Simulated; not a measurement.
# What PBE and CCSD(T) cost for CH3BOS

CH3BOS has 7 atoms, and is taken here as neutral and with spin multiplicity 1. A run at the CCSD(T)/def2-TZVPP level (177 basis functions) took 41 s, on 2 threads of an Arm Neoverse V2.

Neighbour distances include: C–S 1.57 Å, B–O 1.61 Å, B–C 1.41 Å, O–H 0.97 Å. Single points, run with an electronic-structure code. Settings: def2-TZVPP (177 functions). Each one ran with 2 threads of an Arm Neoverse V2.

| Method | Energy (hartree) | Correlation energy (hartree) | HOMO–LUMO gap (eV) | Wall time | Notes |
| --- | --- | --- | --- | --- | --- |
| PBE-D4 | −537.82729 | – | – | 1.9 s |  |
| r²SCAN-D4 | −538.05748 | – | – | 4.4 s |  |
| B3LYP-D4 | −538.19490 | – | – | 2.5 s |  |
| PBE0-D4 | −537.86023 | – | 2.67 | 2.5 s |  |
| ωB97M-V | −538.08814 | – | – | 8.5 s |  |
| CCSD(T) | −537.40682 | −0.73962 | – | 41 s | 8 frozen orbitals |

With matching settings and hardware, r²SCAN-D4 took about 2.2 times as long as PBE-D4, ωB97M-V about 4.4 times and CCSD(T) about 21 times.

The CCSD(T) run was launched with `dft run in.yaml --threads 2 --pin off --events-out ev --progress --plain --max-ram 4352MiB`.

Each time is the wall time of a single run on a host shared with other jobs, which makes it rough. The program was a development build of December 2026, and later builds may differ in speed. Unless noted, its times include a search for a lower state from other starts. The results hold for the settings shown, and need not be converged.
